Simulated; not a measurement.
The cost of calculations on GdScF6

The system is a crystal of composition GdScF6. A run at the r²SCAN level (16 atoms, 6×6×4 k mesh) finished in 3.8 min, on 1 thread of an AMD EPYC 7R43 (Zen 3). Every run below took under five minutes.

Cell: 16 atoms, space group P-31c, edges of 5.567, 5.567 and 10.206 Å, angles of 90°, 90° and 120°, 17.12 Å³ per atom. Single points with forces, stress and populations, computed with an electronic-structure code. Settings: spin-polarised. Hardware for each run: 1 thread of an AMD EPYC 7R43 (Zen 3).

Method  Basis        k mesh  Gap (eV)  Pressure (GPa)  Largest force (eV/Å)  Net moment (μB)  Wall time
PBE     PAW, 420 eV  3×3×2   4.59      0.0             0.001                 14.00            34 s
r²SCAN  PAW, 500 eV  6×6×4   6.37      −2.2            0.096                 14.00            3.8 min

No cost ratio is given, since the runs differ in settings.

The r²SCAN run was launched with:
    dft run input.yaml --threads 1 --pin off --max-ram 2560MiB --backend cpu --events-out ev --progress --plain --runs-dir out

Times are wall-clock times, each measured once on a shared host, where other jobs can slow it. The times of the program are those of a development build of December 2026. With spin, its times can include a search for a lower state. Gaps are read on the k mesh, which can miss the band edges. Some runs may not have reached the lowest state. Results belong to these settings; their convergence is not shown here.
